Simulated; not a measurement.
# Timings for C4H12Si: PBE, CCSD(T) and more

C4H12Si has 17 atoms, and is taken here as neutral and with spin multiplicity 1. A run at the CCSD(T)/def2-TZVPP level (334 basis functions) took 62 s, on 8 threads of an Intel Xeon 6975P-C (Granite Rapids).

Neighbour distances: Si–C 1.88 Å, C–H 1.09 Å. The geometry need not be a minimum. Single points, computed with an electronic-structure code. Hardware for each run: 8 threads of an Intel Xeon 6975P-C (Granite Rapids).

| Method | Basis | Energy (hartree) | Correlation energy (hartree) | HOMO–LUMO gap (eV) | Wall time | Notes |
| --- | --- | --- | --- | --- | --- | --- |
| LDA | def2-TZVPP (334 functions) | −446.54928 | – | – | 0.70 s |  |
| PBE-D4 | def2-TZVPP (334 functions) | −448.88233 | – | – | 0.95 s |  |
| B97M-V | def2-TZVPP (334 functions) | −449.19600 | – | – | 3.1 s |  |
| r²SCAN-D4 | def2-TZVPP (334 functions) | −449.13630 | – | – | 1.6 s |  |
| HF | STO-3G (41 functions) | −442.29711 | – | – | 0.10 s |  |
| B3LYP-D4 | def2-TZVPP (334 functions) | −449.31693 | – | – | 1.4 s |  |
| PBE0-D4 | def2-TZVPP (334 functions) | −448.94776 | – | 9.19 | 1.5 s |  |
| ωB97M-V | def2-TZVPP (334 functions) | −449.13321 | – | – | 3.0 s |  |
| B2PLYP | def2-TZVPP (334 functions) | −448.97897 | – | – | 2.8 s | 9 frozen orbitals |
| MP2 | def2-QZVPP (658 functions) | −448.42766 | −0.90144 | – | 13 s | 9 frozen orbitals |
| RPA@PBE | def2-TZVPP (334 functions) | −448.93186 | −1.47235 | – | 2.5 s | 9 frozen orbitals |
| CCSD(T) | def2-TZVPP (334 functions) | −448.45814 | −0.94866 | – | 62 s | 9 frozen orbitals |

At the same numerical settings on the same kind of machine, B2PLYP/def2-TZVPP took about 0.87 times as long as B97M-V/def2-TZVPP, RPA@PBE/def2-TZVPP about 0.81 times and CCSD(T)/def2-TZVPP about 20 times. A ratio under one can come from fewer iterations or a quieter host. No ratio to B97M-V/def2-TZVPP is drawn for MP2/def2-QZVPP, since the runs differ in settings.

The CCSD(T)/def2-TZVPP run was launched with `dft run in.yaml --threads 8 --pin off --events-out ev --progress --plain --max-ram 19148MiB`.

Times are wall-clock times, each measured once on a shared host, where other jobs can slow it. The times of the program are those of a development build of December 2026. Unless noted, its times include a search for a lower state from other starts. The results hold for the settings shown, and need not be converged.
